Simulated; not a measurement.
# The cost of calculations on SiH2OBr

SiH2OBr has 5 atoms, and is taken here with a charge of −1 and with spin multiplicity 1. A run at the CCSD(T)/def2-TZVPPD level (179 basis functions) finished in 24 s, on 2 threads of an Arm Neoverse V1. Every run below took under a minute.

Neighbour distances: Si–Br 2.37 Å, Si–O 1.55 Å, Si–H 1.51 Å. Single points, computed with an electronic-structure code. Settings: def2-TZVPPD (179 functions). Hardware for each run: 2 threads of an Arm Neoverse V1.
- PBE-D4: 2.1 s; energy −2939.64757 hartree
- r²SCAN-D4: 4.9 s; energy −2940.18393 hartree
- B3LYP-D4: 3.9 s; energy −2940.32046 hartree
- PBE0-D4: 3.4 s; energy −2939.75972 hartree, HOMO–LUMO gap 5.74 eV
- ωB97M-V: 11 s; energy −2940.07282 hartree
- CCSD(T) (15 frozen orbitals): 24 s; energy −2938.23813 hartree, correlation energy −0.69891 hartree

With matching settings and hardware, r²SCAN-D4 took about 2.4 times as long as PBE-D4, ωB97M-V about 5.1 times and CCSD(T) about 12 times.

The CCSD(T) run was launched with `dft run in.yaml --threads 2 --pin off --events-out ev --progress --plain --max-ram 4352MiB`.

Each time is the wall time of a single run on a shared host, where other jobs can slow it. The program was a development build of December 2026, and later builds may differ in speed. Unless noted, its times include a search for a lower state from other starts. The results hold for the settings shown, and need not be converged.
